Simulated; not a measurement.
# GaSiNH8: results and run times by method

GaSiNH8 has 11 atoms, and is taken here as neutral and with spin multiplicity 1. A geometry optimisation at the PBE0-D4/def2-SVP level (104 basis functions) took 31 s, on 2 threads of an Arm Neoverse V1. Every run below took under a minute.

Neighbour distances at the start: Ga–Si 2.35 Å, Ga–H 1.58 Å, Si–H 1.50 Å, N–H 1.02 to 1.04 Å. No bond of normal length joins GaSiH5 and NH3, which come within 2.41 Å. Geometry optimisation, computed with an electronic-structure code. Settings: def2-SVP (104 functions). PBE0-D4 took 31 s on 2 threads of an Arm Neoverse V1. Result: energy −2273.09177 hartree, dipole 5.52 D.

Neighbour distances at the start: Ga–Si 2.36 Å, Ga–H 1.58 Å, Si–H 1.49 Å, N–H 1.01 to 1.03 Å. No bond of normal length joins GaSiH5 and NH3, which come within 2.45 Å. Geometry optimisation, run with an electronic-structure code. Settings: def2-SVP (104 functions). HF took 21 s on 2 threads of an Intel Xeon 6975P-C (Granite Rapids). Result: energy −2270.91127 hartree, dipole 5.49 D.

The PBE0-D4 run was launched with `dft run input.yaml --threads 2 --pin off --max-ram 3072MiB --backend cpu --events-out ev --progress --plain --runs-dir out`.

Each time is the wall time of a single run on a host shared with other jobs, which makes it rough. The program was a development build of December 2026, and later builds may differ in speed. Unless noted, its times include a search for a lower state from other starts. The results hold for the settings shown, and need not be converged.
